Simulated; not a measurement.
# LaGa11O17 at 4 levels of theory: results, times and hardware

The system is a supercell of composition LaGa11O17. A run at the HSE06 level (29 atoms, 1×1×1 shifted k mesh) needed 45 s, on 8 threads of an AMD EPYC 7R43 (Zen 3). Every run below took under a minute.

Cell: 29 atoms, edges of 9.250, 5.877 and 6.416 Å, angles of 103.3°, 103.9° and 90°, 11.34 Å³ per atom. Single points with forces, run with an electronic-structure code. Settings: no spin polarisation. Each one ran with 8 threads of an AMD EPYC 7R43 (Zen 3).

| Method | Basis | k mesh | Gap (eV) | Largest force (eV/Å) | Wall time |
| --- | --- | --- | --- | --- | --- |
| LDA | PAW (an earlier set), 420 eV | 1×1×1 shifted | 2.32 | 0.401 | 5.0 s |
| PBE | PAW (an earlier set), 420 eV | 2×2×2 shifted | 2.20 | 0.135 | 10 s |
| r²SCAN | PAW (an earlier set), 500 eV | 1×1×1 shifted | 2.79 | 0.414 | 7.7 s |
| HSE06 | PAW (an earlier set), 420 eV | 1×1×1 shifted | 3.59 | 0.417 | 45 s |

With matching settings and hardware, HSE06 took about 8.9 times as long as LDA. No ratio to LDA is drawn for r²SCAN, since the runs differ in settings. From LDA to HSE06 the gap goes from 2.32 to 3.59 eV. At one k point in this cell, the results of HSE06 may be off.

The HSE06 run was launched with `dft run input.yaml --threads 8 --pin off --max-ram 18841MiB --backend cpu --events-out ev --progress --plain --runs-dir out`.

Each time is the wall time of a single run on a shared host, where other jobs can slow it. The times of the program are those of a development build of December 2026. Gaps lie between the cell's highest filled and lowest empty level on the k mesh. The 1×1×1 mesh is coarse, and a denser one would cost more. The results hold for the settings shown, and need not be converged.
